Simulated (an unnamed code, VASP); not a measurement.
# Mg31S32: results and run times by method

The system is a supercell of composition Mg31S32. A run at the HSE06 level (63 atoms, 1×1×1 shifted k mesh) took 47 s in the unnamed code, on one NVIDIA GB300 GPU and 8 threads of an Arm Neoverse V2.

Cell: 63 atoms, edges of 10.364 Å, angles of 90°, 17.67 Å³ per atom. Single point with forces, populations and analysis of states, run with the unnamed code. Settings: plane waves to 420 eV with PAW; a 1×1×1 shifted k mesh; spin-polarised; symmetry off. HSE06 took 47 s on one NVIDIA GB300 GPU and 8 threads of an Arm Neoverse V2. Result: largest force 0.052 eV/Å.

At one k point in this cell, the results of HSE06 may be off.

The cell is the same as above. Single point with forces, stress and populations, run with VASP 6.6.1. Settings: plane waves to 400 eV with PAW (Mg, S); a 1×1×1 shifted k mesh; spin-polarised; symmetry off; PBEsol with 1 MPI rank on an Intel Xeon Platinum 8259CL (Cascade Lake). Result: no gap, pressure −0.3 GPa, largest force 0.035 eV/Å.

A busy host probably lengthened the run of PBEsol.

The HSE06 run was launched with `dft run in.yaml --threads 8 --pin off --max-ram 118750MiB --runs-dir r --events-out ev --progress --plain --backend cuda --devices 0,`.

Times are wall-clock times, each measured once on a host shared with other jobs, which makes it rough. Other jobs may have used the GPU too. The times of the unnamed code are those of a development build of December 2026. With spin, its times can include a search for a lower state. The 1×1×1 mesh is coarse, and a denser one would cost more. The results hold for the settings shown, and need not be converged.
